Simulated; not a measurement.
# Timings for CH4BOSb: HF and PBE0

CH4BOSb (SMILES [BH]1C[O][SbH]1) has 8 atoms, and is taken here as neutral and with spin multiplicity 1. A geometry optimisation at the PBE0-D4/def2-TZVP level (167 basis functions) took 30 s, on 2 threads of an Arm Neoverse V2. Every run below took under five minutes.

Neighbour distances at the start include: Sb–O 2.08 Å, B–Sb 2.28 Å, C–O 1.44 Å, B–C 1.56 Å. Geometry optimisation, computed with an electronic-structure code. Settings: def2-TZVP (167 functions); core potential. PBE0-D4 took 30 s on 2 threads of an Arm Neoverse V2. Result: energy −380.68372 hartree, dipole 1.77 D.

Neighbour distances at the start include: Sb–O 2.09 Å, B–Sb 2.27 Å, C–O 1.44 Å, B–C 1.56 Å. Geometry optimisation, run with an electronic-structure code. Settings: def2-SVPD (127 functions); core potential. HF took 80 s on 1 thread of an Intel Xeon Platinum 8259CL (Cascade Lake). Result: energy −378.83256 hartree, dipole 2.42 D.

The PBE0-D4/def2-TZVP run was launched with `dft run in.yaml --threads 2 --pin off --events-out ev --progress --plain --max-ram 4352MiB`.

Times are wall-clock times, each measured once on a host shared with other jobs, which makes it rough. The program was a development build of December 2026, and later builds may differ in speed. Unless noted, its times include a search for a lower state from other starts. Results belong to these settings; their convergence is not shown here.
